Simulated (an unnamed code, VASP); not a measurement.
# Timings for NaTlTe2: PBE, HSE06 and more

The system is a crystal of composition NaTlTe2. A run at the HSE06 level (4 atoms, 4×4×2 k mesh) took 30 min in VASP, with 1 MPI rank on an Intel Xeon (Emerald Rapids).

Cell: 4 atoms, space group P-4m2, edges of 4.635, 4.635 and 7.423 Å, angles of 90°, 39.86 Å³ per atom. Single points with forces and stress, run with VASP 6.6.1. Settings: no spin polarisation.

| Method | Basis | k mesh | Gap (eV) | Pressure (GPa) | Largest force (eV/Å) | Wall time | Hardware |
| --- | --- | --- | --- | --- | --- | --- | --- |
| PBE | PAW (Na_pv, Te, Tl_d), 500 eV | 4×4×2 | 0.05 | 0.9 | 0.127 | 39 s | 1 MPI rank, Intel Xeon (Emerald Rapids) |
| r²SCAN | PAW (Na_pv, Te, Tl_d), 520 eV | 6×6×4 | 0.29 | 0.0 | 0.009 | 5.0 min | 1 MPI rank, Intel Xeon Platinum 8375C (Ice Lake) |
| HSE06 | PAW (Na_pv, Te, Tl_d), 520 eV | 4×4×2 | 0.66 | −0.2 | 0.145 | 30 min | 1 MPI rank, Intel Xeon (Emerald Rapids) |
| PBE0 | PAW (Na_pv, Te, Tl_d), 520 eV | 4×4×2 | 1.32 | −0.4 | 0.162 | 19 min | 1 MPI rank, Intel Xeon (Emerald Rapids) |

No ratio to PBE is drawn for r²SCAN, HSE06 or PBE0, since the runs differ in hardware or settings. The times of r²SCAN, HSE06 and PBE0 include a first step with PBE, which took 81 s, 22 s and 26 s.

Starting cell: 4 atoms, space group P-4m2, edges of 4.703, 4.703 and 7.468 Å, angles of 90°, 41.29 Å³ per atom. Relaxations of cell and atoms, run with the unnamed code. Settings: a 6×6×4 k mesh; no spin polarisation. Each run used 2 threads of an Arm Neoverse N1.

| Method | Basis | Relaxed volume (Å³/atom) | Gap (eV) | Notes |
| --- | --- | --- | --- | --- |
| LDA | PAW, 420 eV | 37.37 | none |  |
| r²SCAN | PAW, 500 eV | 39.86 | 0.31 | also fields on a grid |

Starting cell: 4 atoms, space group P-4m2, edges of 4.635, 4.635 and 7.423 Å, angles of 90°, 39.86 Å³ per atom. Relaxation of cell and atoms, run with the unnamed code. Settings: plane waves to 420 eV with PAW; a 4×4×2 k mesh; no spin polarisation. HSE06 result: relaxed volume 39.84 Å³/atom, gap 0.71 eV.

Each step of the HSE06 (VASP) run was launched with `mpirun -np 1 vasp_std > vasp.out`.

Each time is the wall time of a single run on a host shared with other jobs, which makes it rough. Gaps are read on the k mesh, which can miss the band edges. Results belong to these settings; their convergence is not shown here.
